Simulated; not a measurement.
How long does HSE06 take for TlSn2Br5?

The system is a crystal of composition TlSn2Br5. A run at the HSE06 level (16 atoms, 4×4×4 k mesh) needed 6.1 min, on one NVIDIA H100 GPU and 2 threads of an AMD EPYC 7R13 (Zen 3). Every run below took under ten minutes.

Cell: 16 atoms, space group I4/mcm, edges of 9.227 Å, angles of 126.6°, 126.6° and 78.9°, 30.60 Å³ per atom. Single points with forces, stress and bands on a path, computed with an electronic-structure code. Settings: a 4×4×4 k mesh; no spin polarisation. Each run used one NVIDIA H100 GPU and 2 threads of an AMD EPYC 7R13 (Zen 3).

Method  Basis        Gap (eV)  Pressure (GPa)  Largest force (eV/Å)  Wall time  Notes
PBE     PAW, 420 eV  2.27      1.8             0.192                 6.5 s
r²SCAN  PAW, 500 eV  2.55      0.9             0.021                 7.2 s
HSE06   PAW, 420 eV  3.00      1.1             0.101                 6.1 min    also fields on a grid
PBE0    PAW, 420 eV  3.67      1.0             0.101                 7.2 min    also fields on a grid

No ratio to PBE is drawn for r²SCAN, HSE06 or PBE0, since the runs differ in settings. The gap is 0.73 eV wider with HSE06 than with PBE.

Starting cell: 16 atoms, space group I4/mcm, edges of 9.310 Å, angles of 127°, 127° and 78.2°, 31.16 Å³ per atom. Relaxation of cell and atoms, computed with an electronic-structure code. Settings: plane waves to 500 eV with PAW; a 4×4×4 k mesh; no spin polarisation. r²SCAN+rVV10 took 29 s on one NVIDIA H100 GPU and 2 threads of an AMD EPYC 7R13 (Zen 3). Result: relaxed volume 30.60 Å³/atom, gap 2.53 eV.

Times are wall-clock times, each measured once on a host shared with other jobs, which makes it rough. Other jobs may have used the GPU too. The program was a development build of December 2026, and later builds may differ in speed. Gaps are read on the k mesh, which can miss the band edges. Results belong to these settings; their convergence is not shown here.
